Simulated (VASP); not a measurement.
# What PBEsol and r²SCAN cost for Sr2MgReO6

The system is a crystal of composition Sr2MgReO6. A run at the r²SCAN level (10 atoms, 7×7×7 k mesh) finished in 17 min in VASP, with 1 MPI rank on an Intel Xeon (Emerald Rapids).

Cell: 10 atoms, space group I4/m, edges of 5.652 Å, angles of 120.4°, 120.4° and 89.4°, 12.69 Å³ per atom. Single points with forces, stress and fields on a grid, run with VASP 6.6.1.

| Method | Basis | k mesh | Gap (eV) | Pressure (GPa) | Largest force (eV/Å) | Net moment (μB) | Wall time | Hardware | Notes |
| --- | --- | --- | --- | --- | --- | --- | --- | --- | --- |
| PBEsol | PAW (Mg, O, Re, Sr_sv), 600 eV | 4×4×4 | none | −5.9 | 0.305 | 0.85 | 5.7 min | 1 MPI rank, Intel Xeon | spin-polarised; also populations |
| r²SCAN | PAW (Mg, O, Re, Sr_sv), 660 eV | 7×7×7 | none | −5.2 | 0.308 | – | 17 min | 1 MPI rank, Intel Xeon (Emerald Rapids) | no spin polarisation |

No cost ratio is given, since the runs differ in hardware and settings. The time of r²SCAN includes a first step with PBE, which took 5.7 min.

Each step of the r²SCAN run was launched with `mpirun -np 1 vasp_std > vasp.out`.

Each time is the wall time of a single run on a host shared with other jobs, which makes it rough. The results hold for the settings shown, and need not be converged.
